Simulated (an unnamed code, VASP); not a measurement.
# Li33F32 at 2 levels of theory: results, times and hardware

The system is a supercell of composition Li33F32 with a charge of +1 per cell. A run at the HSE06 level (65 atoms, 1×1×1 shifted k mesh) finished in 2.5 h in VASP, with 4 MPI ranks on an Intel Xeon Platinum 8488C (Sapphire Rapids).

Cell: 65 atoms, edges of 8.015 Å, angles of 90°, 7.92 Å³ per atom. Single points with forces and stress, run with VASP 6.6.1. Settings: plane waves to 650 eV with PAW (F, Li_sv); a 1×1×1 shifted k mesh; no spin polarisation; symmetry off.
- PBEsol (also fields on a grid): 20 min with 1 MPI rank on an Intel Xeon Platinum 8488C (Sapphire Rapids); largest force 0.046 eV/Å
- HSE06 (PRECFOCK = Fast): 2.5 h with 4 MPI ranks on an Intel Xeon Platinum 8488C (Sapphire Rapids); largest force 0.017 eV/Å

No ratio is drawn from the two times, since the runs differ in hardware and settings. The time of HSE06 includes a first step with PBE, which took 4.8 min.

The cell is the same as above. Single point with forces, populations and analysis of states, computed with the unnamed code. Settings: plane waves to 420 eV with PAW; a 1×1×1 shifted k mesh; no spin polarisation; symmetry off. HSE06 result: gap 11.94 eV, largest force 0.040 eV/Å.

Each step of the HSE06 (VASP) run was launched with `mpirun -np 4 vasp_std > vasp.out`.

Times are wall-clock times, each measured once on a host shared with other jobs, which makes it rough. Gaps lie between the cell's highest filled and lowest empty level on the k mesh. The 1×1×1 mesh is coarse, and a denser one would cost more. The results hold for the settings shown, and need not be converged.
